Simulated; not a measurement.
# The cost of calculations on GaAl2NH6

GaAl2NH6 has 10 atoms, and is taken here with a charge of +1 and with spin multiplicity 2. A run at the RPA@PBE/ANO-RCC-VTZP level (225 basis functions) needed 29 s, on 4 threads of an Arm Neoverse V1. Every run below took under five minutes.

Neighbour distances include: Ga–Al 2.53 Å, Al–Al 2.61 Å, Al–N 1.78 Å, Ga–H 1.58 Å. Single point, computed with an electronic-structure code. Settings: ANO-RCC-VTZP (225 functions); unrestricted. PBE took 88 s on 4 threads of an Arm Neoverse V1. Result: energy −2487.16396 hartree.

Another geometry was used too. Neighbour distances include: Ga–Al 2.65 Å, Al–Al 2.74 Å, Al–N 1.87 Å, Ga–H 1.66 Å. The geometry need not be a minimum. Single point, run with an electronic-structure code. Settings: ANO-RCC-VTZP (225 functions); unrestricted; density fitting. RPA@PBE (20 frozen orbitals) took 29 s on 4 threads of an Arm Neoverse V1. Result: energy −2485.86127 hartree, correlation energy −1.29253 hartree.

The RPA@PBE run was launched with `dft run in.yaml --threads 4 --pin off --events-out ev --progress --plain --max-ram 10444MiB`.

Times are wall-clock times, each measured once on a host shared with other jobs, which makes it rough. The program was a development build of December 2026, and later builds may differ in speed. Unless noted, its times include a search for a lower state from other starts. The results hold for the settings shown, and need not be converged.
